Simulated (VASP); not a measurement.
# The cost of calculations on WSi2

The system is a crystal of composition WSi2. A relaxation of cell and atoms at the r²SCAN level (6 atoms, 4×4×4 k mesh) finished in 5.2 min in VASP, with 1 MPI rank on an Intel Xeon.

Starting cell: 6 atoms, space group Fd-3m, edges of 4.883 Å, angles of 60°, 13.72 Å³ per atom. Relaxations of cell and atoms, run with VASP 6.6.1. Settings: a 4×4×4 k mesh; no spin polarisation.
- PBE (plane waves to 600 eV with PAW (Si, W_sv)): 62 s with 1 MPI rank on an AMD EPYC 9R14 (Zen 4); relaxed volume 13.25 Å³/atom, no gap
- r²SCAN (plane waves to 550 eV with PAW (Si, W_sv)): 5.2 min with 1 MPI rank on an Intel Xeon; relaxed volume 12.87 Å³/atom, no gap

No ratio is drawn from the two times, since the runs differ in hardware and settings. The time of r²SCAN includes a first relaxation with PBE, which took 45 s.

Each step of the r²SCAN run was launched with `mpirun -np 1 vasp_std > vasp.out`.

Each time is the wall time of a single run on a host shared with other jobs, which makes it rough. Results belong to these settings; their convergence is not shown here.
